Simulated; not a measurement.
# MoS2 at 10 levels of theory: results, times and hardware

MoS2 has 3 atoms, and is taken here as neutral and with spin multiplicity 5, which need not be its ground state. A run at the CCSD(T)/def2-TZVPP level (140 basis functions) took 23 s, on 4 threads of an Arm Neoverse V2, building on an earlier run. Every run below took under a minute.

Neighbour distances: Mo–S 2.16 Å. Single points, run with an electronic-structure code. Settings: unrestricted; no search from other starts; core potential; started from an earlier run. Hardware for each run: 4 threads of an Arm Neoverse V2.

| Method | Basis | Energy (hartree) | Correlation energy (hartree) | Wall time | Notes |
| --- | --- | --- | --- | --- | --- |
| PBE-D4 | def2-TZVP (114 functions) | −864.29590 | – | 1.4 s |  |
| revPBE-D4 | def2-TZVP (114 functions) | −864.52795 | – | 1.5 s |  |
| r²SCAN-D4 | def2-TZVP (114 functions) | −864.58521 | – | 3.9 s |  |
| HF | def2-TZVP (114 functions) | −862.63875 | – | 3.7 s |  |
| BHLYP-D4 | def2-TZVP (114 functions) | −864.46624 | – | 5.0 s |  |
| LC-ωPBE | def2-TZVP (114 functions) | −864.33592 | – | 8.0 s |  |
| r²SCAN0-D4 | def2-TZVP (114 functions) | −864.51403 | – | 9.5 s |  |
| MP2 | def2-TZVP (114 functions) | −863.27112 | −0.63236 | 3.2 s | 10 frozen orbitals |
| RPA@PBE | def2-TZVP (114 functions) | −863.64746 | −1.10036 | 2.2 s | 10 frozen orbitals |
| CCSD(T) | def2-TZVPP (140 functions) | −863.44637 | −0.80534 | 23 s | 10 frozen orbitals |

No ratio to PBE-D4/def2-TZVP is drawn for the higher levels, because of different settings or a start from an earlier run. ⟨S²⟩ of the unrestricted determinant reaches 6.77, against 6.00 for a pure spin state. The T1 diagnostic reaches 0.059, so coupled cluster is less dependable here than usual.

The CCSD(T)/def2-TZVPP run was launched with `dft run in.yaml --threads 4 --pin off --events-out ev --progress --plain --max-ram 3916MiB`.

Each time is the wall time of a single run on a shared host, where other jobs can slow it. The program was a development build of December 2026, and later builds may differ in speed. Results belong to these settings; their convergence is not shown here.
